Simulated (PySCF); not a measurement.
What CAM-B3LYP and PBE0 cost for C6H4N4

C6H4N4 (SMILES c1cnc2nccnc2n1) has 14 atoms, and is taken here as neutral and with spin multiplicity 1. An NMR calculation at the PBE0/pcSseg-1 level (190 basis functions) needed 22 s in PySCF, on 1 thread of an Arm Neoverse V2. Every run below took under a minute.

Neighbour distances: C–N 1.31 to 1.35 Å, C–C 1.42 to 1.43 Å, C–H 1.10 Å. TDDFT calculation with polarisability, run with PySCF 2.14.0 (with in-house routines). Settings: def2-SVPD (232 functions); density fitting; continuum solvent, tetrahydrofuran. CAM-B3LYP (6 singlets) took 41 s on 1 thread of an Arm Neoverse V2. Result: lowest singlet excitation 3.26 eV, HOMO–LUMO gap 6.92 eV.

The geometry is the same as above. NMR calculation, run with PySCF 2.14.0 (with in-house routines). Settings: pcSseg-1 (190 functions); density fitting; continuum solvent, water. PBE0 took 22 s on 1 thread of an Arm Neoverse V2. Result: mean C shielding 30.4 ppm, mean H shielding 21.78 ppm, HOMO–LUMO gap 4.47 eV.

Times are wall-clock times, each measured once on a host shared with other jobs, which makes it rough. Results belong to these settings; their convergence is not shown here.
